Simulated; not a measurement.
# What r²SCAN and CCSD(T) cost for C6H3FSSe

C6H3FSSe (SMILES Fc1cc2sccc2[se]1) has 12 atoms, and is taken here as neutral and with spin multiplicity 1. A run at the CCSD(T)/def2-SVP level (163 basis functions) finished in 20 s, on 4 threads of an Intel Xeon 6975P-C (Granite Rapids). Every run below took under a minute.

Neighbour distances include: C–Se 1.89 to 1.91 Å, C–S 1.74 Å, C–F 1.33 Å, C–C 1.37 to 1.43 Å. Single points, run with an electronic-structure code. Hardware for each run: 4 threads of an Intel Xeon 6975P-C (Granite Rapids).
- MP2 (def2-TZVPP, 349 functions; 21 frozen orbitals): 11 s; energy −3127.48264 hartree, correlation energy −1.63372 hartree
- CCSD(T) (def2-SVP, 163 functions; 21 frozen orbitals): 20 s; energy −3126.44213 hartree, correlation energy −1.41136 hartree

No ratio is drawn from the two times, since the runs differ in settings.

Another geometry was used too. Neighbour distances include: C–Se 1.87 to 1.88 Å, C–S 1.72 to 1.73 Å, C–F 1.33 Å, C–C 1.35 to 1.41 Å. Single point, computed with an electronic-structure code. Settings: def2-SVP (163 functions); no search from other starts. r²SCAN-D4 took 1.4 s on 4 threads of an Intel Xeon 6975P-C (Granite Rapids). Result: energy −3129.13956 hartree.

The CCSD(T)/def2-SVP run was launched with `dft run input.yaml --threads 4 --pin off --max-ram 7830MiB --events-out events.jsonl --progress --plain --runs-dir runs`.

Each time is the wall time of a single run on a shared host, where other jobs can slow it. The program was a development build of December 2026, and later builds may differ in speed. Unless noted, its times include a search for a lower state from other starts. The results hold for the settings shown, and need not be converged.
